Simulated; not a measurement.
# What PBE and CCSD(T) cost for AlBH3Br

AlBH3Br has 6 atoms, and is taken here as neutral and with spin multiplicity 1. A run at the CCSD(T)/def2-TZVPP level (163 basis functions) took 27 s, on 2 threads of an Arm Neoverse V2. Every run below took under a minute.

Neighbour distances: Al–Br 2.26 Å, Al–B 2.09 Å, B–H 1.21 Å. Single points, computed with an electronic-structure code. Settings: def2-TZVPP (163 functions). Hardware for each run: 2 threads of an Arm Neoverse V2.

| Method | Energy (hartree) | Correlation energy (hartree) | HOMO–LUMO gap (eV) | Wall time | Notes |
| --- | --- | --- | --- | --- | --- |
| PBE-D4 | −2842.71784 | – | – | 1.5 s |  |
| r²SCAN-D4 | −2843.22117 | – | – | 3.0 s |  |
| B3LYP-D4 | −2843.35000 | – | – | 2.2 s |  |
| PBE0-D4 | −2842.83551 | – | 5.87 | 2.2 s |  |
| ωB97M-V | −2843.10118 | – | – | 7.5 s |  |
| CCSD(T) | −2841.31859 | −0.51888 | – | 27 s | 15 frozen orbitals |

At the same numerical settings on the same kind of machine, r²SCAN-D4 took about 2.0 times as long as PBE-D4, ωB97M-V about 5.0 times and CCSD(T) about 18 times.

The CCSD(T) run was launched with `dft run in.yaml --threads 2 --pin off --events-out ev --progress --plain --max-ram 4352MiB`.

Times are wall-clock times, each measured once on a shared host, where other jobs can slow it. The times of the program are those of a development build of December 2026. Unless noted, its times include a search for a lower state from other starts. The results hold for the settings shown, and need not be converged.
